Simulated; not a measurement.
# Ga2N at 8 levels of theory: results, times and hardware

Ga2N has 3 atoms, and is taken here with a charge of −1 and with spin multiplicity 1. A run at the MP2/def2-QZVPPD level (234 basis functions) needed 6.3 s, on 4 threads of an Arm Neoverse V2.

Neighbour distances: Ga–N 1.77 Å. Single points, run with an electronic-structure code. Each one ran with 4 threads of an Arm Neoverse V2.

| Method | Basis | Energy (hartree) | Correlation energy (hartree) | Wall time | Notes |
| --- | --- | --- | --- | --- | --- |
| PBE-D4 | def2-TZVPPD | −3903.90749 | – | 0.98 s |  |
| r²SCAN-D4 | def2-TZVPPD | −3904.48859 | – | 2.3 s |  |
| B3LYP-D4 | def2-TZVPPD | −3904.65293 | – | 1.6 s |  |
| PBE0-D4 | def2-TZVPPD | −3903.96950 | – | 1.5 s |  |
| ωB97M-V | def2-TZVPPD | −3904.32147 | – | 5.2 s |  |
| B2PLYP | def2-TZVPPD | −3903.78185 | – | 2.6 s | 19 frozen orbitals |
| MP2 | def2-QZVPPD (234 functions) | −3902.23423 | −1.15629 | 6.3 s | 19 frozen orbitals |
| CCSD(T) | def2-TZVPPD | −3901.66131 | −0.66566 | 4.0 s | 19 frozen orbitals |

On like hardware and at like settings, ωB97M-V/def2-TZVPPD took about 2.2 times as long as r²SCAN-D4/def2-TZVPPD, B2PLYP/def2-TZVPPD about 1.1 times and CCSD(T)/def2-TZVPPD about 1.7 times. No ratio to r²SCAN-D4/def2-TZVPPD is drawn for MP2/def2-QZVPPD, since the runs differ in settings.

The MP2/def2-QZVPPD run was launched with `dft run input.yaml --threads 4 --pin off --max-ram 10240MiB --backend cpu --events-out ev --progress --plain --runs-dir out`.

Times are wall-clock times, each measured once on a host shared with other jobs, which makes it rough. The times of the program are those of a development build of December 2026. Unless noted, its times include a search for a lower state from other starts. The results hold for the settings shown, and need not be converged.
